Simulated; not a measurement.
# C4H5ClOSi: results and run times by method

C4H5ClOSi (SMILES OC1=CC=C[SiH]1Cl) has 12 atoms, and is taken here as neutral and with spin multiplicity 1. A run at the CCSD(T)/def2-SVP level (131 basis functions) finished in 11 s, on 2 threads of an Intel Xeon 6975P-C (Granite Rapids). Every run below took under a minute.

Neighbour distances include: Si–Cl 2.09 Å, Si–C 1.86 to 1.91 Å, C–O 1.35 Å, C–C 1.37 to 1.48 Å. Single points, computed with an electronic-structure code. Hardware for each run: 2 threads of an Intel Xeon 6975P-C (Granite Rapids).

| Method | Basis | Energy (hartree) | Correlation energy (hartree) | Wall time | Notes |
| --- | --- | --- | --- | --- | --- |
| MP2 | def2-TZVPP (309 functions) | −978.96941 | −1.16684 | 9.6 s | 15 frozen orbitals |
| CCSD(T) | def2-SVP (131 functions) | −978.29156 | −1.01405 | 11 s | 15 frozen orbitals |

No ratio is drawn from the two times, since the runs differ in settings.

Another geometry was used too. Neighbour distances include: Si–Cl 2.01 Å, Si–C 1.88 to 1.91 Å, C–O 1.35 Å, C–C 1.34 to 1.45 Å. Single point, computed with an electronic-structure code. Settings: def2-SVP (131 functions); no search from other starts. r²SCAN-D4 took 1.3 s on 2 threads of an Intel Xeon 6975P-C (Granite Rapids). Result: energy −979.77052 hartree, HOMO–LUMO gap 2.98 eV.

The CCSD(T)/def2-SVP run was launched with `dft run input.yaml --threads 2 --pin off --max-ram 5220MiB --events-out events.jsonl --progress --plain --runs-dir runs`.

Each time is the wall time of a single run on a shared host, where other jobs can slow it. The program was a development build of December 2026, and later builds may differ in speed. Unless noted, its times include a search for a lower state from other starts. The results hold for the settings shown, and need not be converged.
